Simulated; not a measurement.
# Mg4: results and run times by method

Mg4 has 4 atoms, and is taken here with a charge of −1 and with spin multiplicity 4, which need not be its ground state. A run at the CCSD(T)/def2-TZVPPD level (140 basis functions) took 3.6 min, on 4 threads of an Arm Neoverse V1, building on an earlier run.

Neighbour distances: Mg–Mg 2.95 to 2.96 Å. Single points, computed with an electronic-structure code. Settings: unrestricted; no search from other starts. Each one ran with 4 threads of an Arm Neoverse V1.

| Method | Basis | Energy (hartree) | Correlation energy (hartree) | Wall time | Notes |
| --- | --- | --- | --- | --- | --- |
| PBE | def2-TZVPD (140 functions) | −799.82043 | – | 2.8 s | started from an earlier run |
| revPBE | def2-TZVPD (140 functions) | −800.13618 | – | 3.2 s | started from an earlier run |
| r²SCAN | def2-TZVPD (140 functions) | −800.19632 | – | 16 s | started from an earlier run |
| HF | STO-3G (36 functions) | −787.51107 | – | 0.20 s |  |
| PBE0 | def2-TZVPD (140 functions) | −799.88731 | – | 6.0 s | started from an earlier run |
| r²SCANh | def2-TZVPD (140 functions) | −800.18706 | – | 19 s | started from an earlier run |
| ωB97M-V | def2-TZVPD (140 functions) | −800.22784 | – | 42 s | started from an earlier run |
| MP2 | def2-TZVPD (140 functions) | −799.18056 | −0.77431 | 5.5 s | 4 frozen orbitals; started from an earlier run |
| RPA@PBE | def2-TZVPD (140 functions) | −799.62232 | −1.24790 | 5.5 s | 4 frozen orbitals; started from an earlier run |
| CCSD(T) | def2-TZVPPD (140 functions) | −799.25176 | −0.84551 | 3.6 min | 4 frozen orbitals; started from an earlier run |

No ratio to PBE/def2-TZVPD is drawn for the higher levels, because of different settings or a start from an earlier run. The highest filled level lies above zero in at least one run, where the extra charge is then held only by the finite basis. ⟨S²⟩ of the unrestricted determinant reaches 4.15, against 3.75 for a pure spin state.

The CCSD(T)/def2-TZVPPD run was launched with `dft run in.yaml --threads 4 --pin off --events-out ev --progress --plain --max-ram 3916MiB`.

Each time is the wall time of a single run on a host shared with other jobs, which makes it rough. The times of the program are those of a development build of December 2026. Results belong to these settings; their convergence is not shown here.
